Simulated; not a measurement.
# How long does r²SCAN take for BeZn3O4?

The system is a crystal of composition BeZn3O4. A run at the r²SCAN level (8 atoms, 6×6×6 k mesh) took 6.8 s, on 2 threads of an Arm Neoverse V2. Every run below took under ten seconds.

Cell: 8 atoms, space group P-43m, edges of 4.356 Å, angles of 90°, 10.33 Å³ per atom. Single points with forces and stress, computed with an electronic-structure code. Settings: a 6×6×6 k mesh; no spin polarisation. Hardware for each run: 2 threads of an Arm Neoverse V2.
- PBE (plane waves to 420 eV with PAW; also bands on a path): 4.0 s; gap 1.56 eV, pressure 6.1 GPa, largest force 0.183 eV/Å
- r²SCAN (plane waves to 500 eV with PAW): 6.8 s; gap 2.02 eV, pressure 0.0 GPa, largest force 0.001 eV/Å

No cost ratio is given, since the runs differ in settings.

The r²SCAN run was launched with `dft run input.yaml --threads 2 --pin off --max-ram 3686MiB --backend cpu --events-out ev --progress --plain --runs-dir out`.

Times are wall-clock times, each measured once on a shared host, where other jobs can slow it. The times of the program are those of a development build of December 2026. Gaps are read on the k mesh, which can miss the band edges. The results hold for the settings shown, and need not be converged.
